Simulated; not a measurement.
# The cost of calculations on NbAl11N12

The system is a supercell of composition NbAl11N12 with a charge of +1 per cell. A run at the HSE06 level (24 atoms, 1×1×1 shifted k mesh) finished in 5.8 s, on one NVIDIA H100 GPU and 4 threads of an AMD EPYC 7R13 (Zen 3).

Cell: 24 atoms, edges of 6.191, 6.191 and 9.287 Å, angles of 60°, 10.49 Å³ per atom. Single points with forces, populations and analysis of states, run with an electronic-structure code. Settings: a 1×1×1 shifted k mesh; spin-polarised; symmetry off.

| Method | Basis | Gap (eV) | Largest force (eV/Å) | Net moment (μB) | Wall time | Hardware |
| --- | --- | --- | --- | --- | --- | --- |
| r²SCAN | PAW, 500 eV | 1.08 | 0.547 | 1.00 | 15 s | 4 threads, AMD EPYC 7R13 (Zen 3) |
| HSE06 | PAW, 420 eV | 1.83 | 0.408 | 1.00 | 5.8 s | 1 × NVIDIA H100 + 4 threads, AMD EPYC 7R13 (Zen 3) |

No ratio is drawn from the two times, since the runs differ in hardware and settings.

The HSE06 run was launched with `dft run in.yaml --threads 4 --pin off --max-ram 42750MiB --runs-dir r --events-out ev --progress --plain --backend cuda --devices 0, --max-vram 37GiB`.

Each time is the wall time of a single run on a shared host, where other jobs can slow it. Other jobs may have used the GPU too. The program was a development build of December 2026, and later builds may differ in speed. With spin, its times can include a search for a lower state. Gaps lie between the cell's highest filled and lowest empty level on the k mesh. The 1×1×1 mesh is coarse, and a denser one would cost more. Results belong to these settings; their convergence is not shown here.
